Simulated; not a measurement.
# Pd2O3: results and run times by method

Pd2O3 has 5 atoms, and is taken here as neutral and with spin multiplicity 1. A run at the RPA@PBE/def2-TZVP level (173 basis functions) took 5.5 s, on 4 threads of an Arm Neoverse V2, building on an earlier run. Every run below took under ten seconds.

Neighbour distances: Pd–Pd 2.79 Å, Pd–O 1.93 to 2.06 Å, O–O 1.28 Å. Single points, run with an electronic-structure code. Settings: def2-TZVP (173 functions); no search from other starts; core potential; started from an earlier run. Hardware for each run: 4 threads of an Arm Neoverse V2.
- PBE-D4 (also forces): 2.3 s; energy −481.26109 hartree, HOMO–LUMO gap 0.53 eV, dipole 1.55 D
- r²SCAN-D4: 4.2 s; energy −481.39996 hartree, HOMO–LUMO gap 0.83 eV
- B3LYP-D4: 2.9 s; energy −481.48048 hartree, HOMO–LUMO gap 2.27 eV
- BHLYP-D4: 8.5 s; energy −480.98561 hartree, HOMO–LUMO gap 4.61 eV
- PBE0-D4: 3.1 s; energy −481.11831 hartree, HOMO–LUMO gap 2.66 eV
- RPA@PBE (3 frozen orbitals): 5.5 s; energy −480.80207 hartree, correlation energy −2.52905 hartree

No ratio to PBE-D4 is drawn for the higher levels, since the runs differ in settings.

The RPA@PBE run was launched with `dft run in.yaml --threads 4 --pin off --events-out ev --progress --plain --max-ram 4787MiB`.

Times are wall-clock times, each measured once on a host shared with other jobs, which makes it rough. The times of the program are those of a development build of December 2026. The results hold for the settings shown, and need not be converged.
